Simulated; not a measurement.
In10As11H28: results and run times by method

In10As11H28 has 49 atoms, and is taken here with a charge of +1 and with spin multiplicity 1. A run at the MP2/def2-SVP level (752 basis functions) took 13 s, on one NVIDIA H100 GPU and 11 threads of an AMD EPYC 7R13 (Zen 3), building on an earlier run. Every run below took under a minute.

Neighbour distances: In–As 2.64 to 2.82 Å, In–H 1.73 to 1.74 Å, As–H 1.53 Å. Single points, run with an electronic-structure code. Settings: no search from other starts; core potential; started from an earlier run. Hardware for each run: one NVIDIA H100 GPU and 11 threads of an AMD EPYC 7R13 (Zen 3).

Method     Basis                       Energy (hartree)  Correlation energy (hartree)  HOMO–LUMO gap (eV)  Wall time  Notes
PBE-D4     def2-TZVP (1196 functions)  −26509.48040      –                             3.01                8.0 s      density fitting; also forces
r²SCAN-D4  def2-TZVP (1196 functions)  −26513.77385      –                             3.39                7.5 s      density fitting
B3LYP-D4   def2-TZVP (1196 functions)  −26514.40751      –                             4.18                15 s       density fitting; also forces
PBE0-D4    def2-TZVP (1196 functions)  −26510.22669      –                             4.60                11 s       density fitting
MP2        def2-SVP (752 functions)    −26485.33794      −3.60820                      –                   13 s       139 frozen orbitals

No ratio to PBE-D4/def2-TZVP is drawn for the higher levels, because of different settings or a start from an earlier run.

The MP2/def2-SVP run was launched with:
    dft run in.yaml --threads 11 --pin off --events-out ev --progress --plain --max-ram 120832MiB --backend cuda --devices 0, --max-vram 75GiB

Times are wall-clock times, each measured once on a host shared with other jobs, which makes it rough. The times of the program are those of a development build of December 2026. Results belong to these settings; their convergence is not shown here.
